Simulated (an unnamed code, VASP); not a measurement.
# How long does r²SCAN take for SnI2?

The system is a crystal of composition SnI2. A relaxation of cell and atoms at the r²SCAN+rVV10 level (6 atoms, 4×4×6 k mesh) finished in 2.2 min in the unnamed code, on 2 threads of an Arm Neoverse V2.

Starting cell: 6 atoms, space group Pnnm, edges of 7.200, 7.593 and 4.512 Å, angles of 90°, 41.11 Å³ per atom. Relaxation of cell and atoms, computed with the unnamed code. Settings: plane waves to 500 eV with PAW; a 4×4×6 k mesh; no spin polarisation. r²SCAN+rVV10 took 2.2 min on 2 threads of an Arm Neoverse V2. Result: relaxed volume 41.64 Å³/atom, gap 1.33 eV.

The cell is the same as at the start above. Single point with forces and stress, run with VASP 6.6.1. Settings: plane waves to 500 eV with PAW (I, Sn_d); a 4×4×4 k mesh; no spin polarisation; PBEsol. Result: gap 1.14 eV, pressure 0.0 GPa.

The r²SCAN+rVV10 run was launched with `dft run input.yaml --threads 2 --pin off --max-ram 2211MiB --backend cpu --events-out ev --progress --plain --runs-dir out`.

Each time is the wall time of a single run on a shared host, where other jobs can slow it. The unnamed code was a development build of December 2026, and later builds may differ in speed. Gaps are read on the k mesh, which can miss the band edges. Results belong to these settings; their convergence is not shown here.
